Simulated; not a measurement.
# How long does CCSD(T) take for CH7NS?

CH7NS (SMILES CN.S) has 10 atoms, and is taken here as neutral and with spin multiplicity 1. A run at the CCSD(T)/def2-TZVPPD level (244 basis functions) took 38 s, on 4 threads of an Intel Xeon Platinum 8488C (Sapphire Rapids).

Neighbour distances: C–N 1.46 Å, S–H 1.34 to 1.37 Å, N–H 1.01 Å, C–H 1.09 to 1.10 Å. No bond of normal length joins H2S and CH5N, which come within 2.03 Å. Single points, run with an electronic-structure code. Each one ran with 4 threads of an Intel Xeon Platinum 8488C (Sapphire Rapids).

| Method | Basis | Energy (hartree) | Correlation energy (hartree) | HOMO–LUMO gap (eV) | Wall time | Notes |
| --- | --- | --- | --- | --- | --- | --- |
| PBE-D4 | def2-TZVPPD (244 functions) | −495.00972 | – | – | 1.1 s |  |
| revPBE-D4 | def2-TZVPPD (244 functions) | −495.22366 | – | – | 1.2 s |  |
| B97M-V | def2-TZVPPD (244 functions) | −495.19553 | – | – | 3.5 s |  |
| r²SCAN-D4 | def2-TZVPPD (244 functions) | −495.22005 | – | – | 1.8 s |  |
| HF | STO-3G (26 functions) | −488.34346 | – | – | 0.10 s |  |
| B3LYP-D4 | def2-TZVPPD (244 functions) | −495.34522 | – | – | 1.6 s |  |
| PBE0-D4 | def2-TZVPPD (244 functions) | −495.05498 | – | 6.84 | 1.6 s |  |
| ωB97M-V | def2-TZVPPD (244 functions) | −495.22300 | – | – | 3.8 s |  |
| B2PLYP | def2-TZVPPD (244 functions) | −495.09418 | – | – | 3.0 s | 7 frozen orbitals |
| MP2 | def2-QZVPPD (436 functions) | −494.62761 | −0.64549 | – | 11 s | 7 frozen orbitals |
| CCSD(T) | def2-TZVPPD (244 functions) | −494.64242 | −0.67570 | – | 38 s | 7 frozen orbitals |

At the same numerical settings on the same kind of machine, ωB97M-V/def2-TZVPPD took about 3.3 times as long as PBE-D4/def2-TZVPPD, B2PLYP/def2-TZVPPD about 2.6 times and CCSD(T)/def2-TZVPPD about 33 times. No ratio to PBE-D4/def2-TZVPPD is drawn for MP2/def2-QZVPPD, since the runs differ in settings.

The CCSD(T)/def2-TZVPPD run was launched with `dft run in.yaml --threads 4 --pin off --events-out ev --progress --plain --max-ram 9574MiB`.

Times are wall-clock times, each measured once on a shared host, where other jobs can slow it. The times of the program are those of a development build of December 2026. Unless noted, its times include a search for a lower state from other starts. The results hold for the settings shown, and need not be converged.
